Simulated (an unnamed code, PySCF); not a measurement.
# The cost of calculations on C3H10BF

C3H10BF has 15 atoms, and is taken here as neutral and with spin multiplicity 1. A run at the CCSD(T)/def2-TZVPP level (295 basis functions) took 3.4 min in the unnamed code, on 8 threads of an Arm Neoverse V1.

Neighbour distances: B–F 1.70 Å, B–C 1.57 to 1.75 Å, C–H 1.09 to 1.10 Å. No bond of normal length joins C3H9BF and H, which come within 1.14 Å. The geometry comes from a search for a transition state. Single points, run with the unnamed code. Each run used 8 threads of an Arm Neoverse V1.

| Method | Basis | Energy (hartree) | Correlation energy (hartree) | HOMO–LUMO gap (eV) | Wall time | Notes |
| --- | --- | --- | --- | --- | --- | --- |
| BLYP-D4 | def2-TZVPP (295 functions) | −245.03280 | – | – | 1.7 s |  |
| PBE-D4 | def2-TZVPP (295 functions) | −244.81411 | – | – | 1.7 s |  |
| B97M-V | def2-TZVPP (295 functions) | −245.09608 | – | – | 7.0 s |  |
| r²SCAN-D4 | def2-TZVPP (295 functions) | −244.98723 | – | – | 3.3 s |  |
| HF | STO-3G (35 functions) | −240.37391 | – | – | 0.10 s |  |
| B3LYP-D4 | def2-TZVPP (295 functions) | −245.14802 | – | – | 2.1 s |  |
| PBE0-D4 | def2-TZVPP (295 functions) | −244.84248 | – | 9.42 | 2.3 s |  |
| ωB97M-V | def2-TZVPP (295 functions) | −244.99412 | – | – | 6.0 s |  |
| PBE-QIDH | def2-TZVPP (295 functions) | −244.80380 | – | – | 4.4 s | 5 frozen orbitals |
| MP2 | def2-QZVPP (585 functions) | −244.62344 | −1.00835 | – | 22 s | 5 frozen orbitals |
| RPA@PBE | def2-TZVPP (295 functions) | −245.10816 | −1.55687 | – | 4.7 s | 5 frozen orbitals |
| CCSD(T) | def2-TZVPP (295 functions) | −244.62974 | −1.02582 | – | 3.4 min | 5 frozen orbitals |

At the same numerical settings on the same kind of machine, PBE-QIDH/def2-TZVPP took about 2.6 times as long as PBE-D4/def2-TZVPP, RPA@PBE/def2-TZVPP about 2.7 times and CCSD(T)/def2-TZVPP about 120 times. No ratio to PBE-D4/def2-TZVPP is drawn for MP2/def2-QZVPP, since the runs differ in settings.

Neighbour distances: B–F 1.70 Å, B–C 1.57 to 1.75 Å, C–H 1.09 to 1.10 Å. No bond of normal length joins C3H9BF and H, which come within 1.14 Å. The geometry comes from a search for a transition state. Single points, run with PySCF 2.14.0. Settings: density fitting. Hardware for each run: 2 threads of an Intel Xeon 6975P-C (Granite Rapids).

| Method | Basis | Energy (hartree) | Correlation energy (hartree) | HOMO–LUMO gap (eV) | Dipole (D) | Notes |
| --- | --- | --- | --- | --- | --- | --- |
| PBE-D4 | def2-TZVPP (295 functions) | −244.81426 | – | 7.14 | 1.90 |  |
| r²SCAN-D4 | def2-TZVPP (295 functions) | −244.98733 | – | 8.04 | 1.94 |  |
| ωB97M-V | def2-TZVPP (295 functions) | −244.99426 | – | 13.11 | 1.97 |  |
| PBE-QIDH | def2-TZVPP (295 functions) | −244.80375 | – | – | – | 5 frozen orbitals |
| MP2 | def2-TZVPP (295 functions) | −244.54675 | −0.94287 | – | – | 5 frozen orbitals |
| CCSD(T) | def2-TZVP (215 functions) | −244.60119 | −1.00143 | – | – | 5 frozen orbitals |

The CCSD(T)/def2-TZVPP run was launched with `dft run in.yaml --threads 8 --pin off --events-out ev --progress --plain --max-ram 19148MiB`.

Each time is the wall time of a single run on a host shared with other jobs, which makes it rough. The unnamed code was a development build of December 2026, and later builds may differ in speed. Unless noted, its times include a search for a lower state from other starts. The results hold for the settings shown, and need not be converged.
